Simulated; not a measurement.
# Si30C at 3 levels of theory: results, times and hardware

The system is a supercell of composition Si30C with a charge of +1 per cell. A run at the HSE06 level (31 atoms, 1×1×1 shifted k mesh) needed 44 s, on 8 threads of an Intel Xeon Platinum 8488C (Sapphire Rapids), building on an earlier run.

Cell: 31 atoms, edges of 9.474 Å, angles of 109.5°, 21.12 Å³ per atom. Single points with forces, run with an electronic-structure code. Settings: a 1×1×1 shifted k mesh; spin-polarised; total moment held. Each run used 8 threads of an Intel Xeon Platinum 8488C (Sapphire Rapids).

| Method | Basis | Gap (eV) | Largest force (eV/Å) | Net moment (μB) | Wall time | Notes |
| --- | --- | --- | --- | --- | --- | --- |
| PBE | PAW (an earlier set), 550 eV | 0.45 | 0.004 | 1.00 | 5.3 s |  |
| r²SCAN | PAW (an earlier set), 500 eV | 0.83 | 0.139 | 1.00 | 8.5 s |  |
| HSE06 | PAW (an earlier set), 420 eV | – | 0.150 | – | 44 s | started from an earlier run; also populations, field gradients and analysis of states |

No ratio to PBE is drawn for r²SCAN or HSE06, since the runs differ in settings. At one k point in this cell, the results of HSE06 may be off.

The HSE06 run was launched with `dft run input.yaml --threads 8 --pin off --max-ram 18841MiB --backend cpu --events-out ev --progress --plain --runs-dir out`.

Each time is the wall time of a single run on a host shared with other jobs, which makes it rough. The times of the program are those of a development build of December 2026. With spin, its times can include a search for a lower state. Gaps lie between the cell's highest filled and lowest empty level on the k mesh. The 1×1×1 mesh is coarse, and a denser one would cost more. The results hold for the settings shown, and need not be converged.
